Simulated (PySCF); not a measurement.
# What ωB97X and PBE0 cost for C6H11O2

C6H11O2 (SMILES CCC(CC)C(=O)[O-]) has 19 atoms, and is taken here with a charge of −1 and with spin multiplicity 1. A TDDFT calculation at the PBE0/def2-SVPD level (254 basis functions) needed 57 s in PySCF, on 1 thread of an Intel Xeon Platinum 8488C (Sapphire Rapids). Every run below took under five minutes.

Neighbour distances: C–O 1.24 Å, C–C 1.52 to 1.60 Å, C–H 1.09 to 1.10 Å. TDDFT calculations with polarisability and fields on a grid, run with PySCF 2.14.0 (with in-house routines). Settings: def2-SVPD (254 functions); density fitting. Each run used 1 thread of an Intel Xeon Platinum 8488C (Sapphire Rapids).

| Method | Lowest singlet excitation (eV) | HOMO–LUMO gap (eV) | Wall time | Notes |
| --- | --- | --- | --- | --- |
| PBE0 | 4.75 | 5.58 | 57 s | 6 singlets and 2 triplets |
| ωB97X | 6.09 | 9.82 | 64 s | 6 singlets and 2 triplets; Tamm–Dancoff |

No ratio is drawn from the two times, since the runs differ in settings.

Times are wall-clock times, each measured once on a shared host, where other jobs can slow it. Results belong to these settings; their convergence is not shown here.
